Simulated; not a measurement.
# The cost of calculations on AsH2

AsH2 has 3 atoms, and is taken here as neutral and with spin multiplicity 4, which need not be its ground state. A run at the CCSDTQ/aug-cc-pVDZ level (54 basis functions) needed 34 s, on one NVIDIA H100 GPU and 2 threads of an AMD EPYC 7R13 (Zen 3).

Neighbour distances: As–H 1.53 Å. No bond of normal length joins AsH and H, which come within 1.94 Å. Single points, run with an electronic-structure code.

| Method | Basis | Energy (hartree) | Correlation energy (hartree) | Dipole (D) | Wall time | Hardware | Notes |
| --- | --- | --- | --- | --- | --- | --- | --- |
| PBE | aug-cc-pVTZ (105 functions) | −2236.56539 | – | – | 2.1 s | 1 × NVIDIA H100 + 2 threads, AMD EPYC 7R13 (Zen 3) | unrestricted |
| r²SCAN | aug-cc-pVTZ (105 functions) | −2236.89772 | – | 0.20 | 2.6 s | 1 × NVIDIA H100 + 2 threads, AMD EPYC 7R13 (Zen 3) | unrestricted; also forces |
| HF | aug-cc-pVTZ (105 functions) | −2235.24004 | – | – | 0.97 s | 1 thread, AMD EPYC 7R13 (Zen 3) | unrestricted |
| B3LYP | aug-cc-pVTZ (105 functions) | −2236.95061 | – | – | 1.8 s | 1 × NVIDIA H100 + 2 threads, AMD EPYC 7R13 (Zen 3) | unrestricted |
| HSE06 | aug-cc-pVDZ (54 functions) | −2236.56587 | – | – | 1.8 s | 1 thread, AMD EPYC 7R13 (Zen 3) | unrestricted |
| PBE0 | aug-cc-pVTZ (105 functions) | −2236.63380 | – | 0.12 | 2.1 s | 1 × NVIDIA H100 + 2 threads, AMD EPYC 7R13 (Zen 3) | unrestricted; also forces |
| B2PLYP | aug-cc-pVTZ (105 functions) | −2236.48957 | – | – | 1.9 s | 1 × NVIDIA H100 + 2 threads, AMD EPYC 7R13 (Zen 3) | 14 frozen orbitals; unrestricted |
| RPA@PBE | aug-cc-pVTZ (105 functions) | −2235.45978 | −0.24007 | – | 3.8 s | 1 × NVIDIA H100 + 2 threads, AMD EPYC 7R13 (Zen 3) | 14 frozen orbitals; unrestricted |
| CCSD(T) | aug-cc-pVTZ (105 functions) | −2235.37174 | −0.13167 | – | 6.5 s | 1 × NVIDIA H100 + 2 threads, AMD EPYC 7R13 (Zen 3) | 14 frozen orbitals; unrestricted; also forces |
| CCSDT(Q) | aug-cc-pVTZ (105 functions) | −2235.37276 | −0.13269 | – | 7.5 s | 1 × NVIDIA H100 + 2 threads, AMD EPYC 7R13 (Zen 3) | 14 frozen orbitals; unrestricted |
| CCSDTQ | aug-cc-pVDZ (54 functions) | −2235.27776 | −0.11420 | – | 34 s | 1 × NVIDIA H100 + 2 threads, AMD EPYC 7R13 (Zen 3) | 14 frozen orbitals; restricted open-shell |

No ratio to PBE/aug-cc-pVTZ is drawn for the higher levels, because of different hardware or settings or searches for a lower state. CCSDT(Q)/aug-cc-pVTZ lies 1.02 millihartree below CCSD(T)/aug-cc-pVTZ.

The CCSDTQ/aug-cc-pVDZ run was launched with `dft run in.yaml --threads 2 --pin off --events-out ev --progress --plain --max-ram 24576MiB --backend cuda --devices 0, --max-vram 18GiB`.

Times are wall-clock times, each measured once on a shared host, where other jobs can slow it. Other jobs may have used the GPU too. The program was a development build of December 2026, and later builds may differ in speed. Unless noted, its times include a search for a lower state from other starts. Results belong to these settings; their convergence is not shown here.
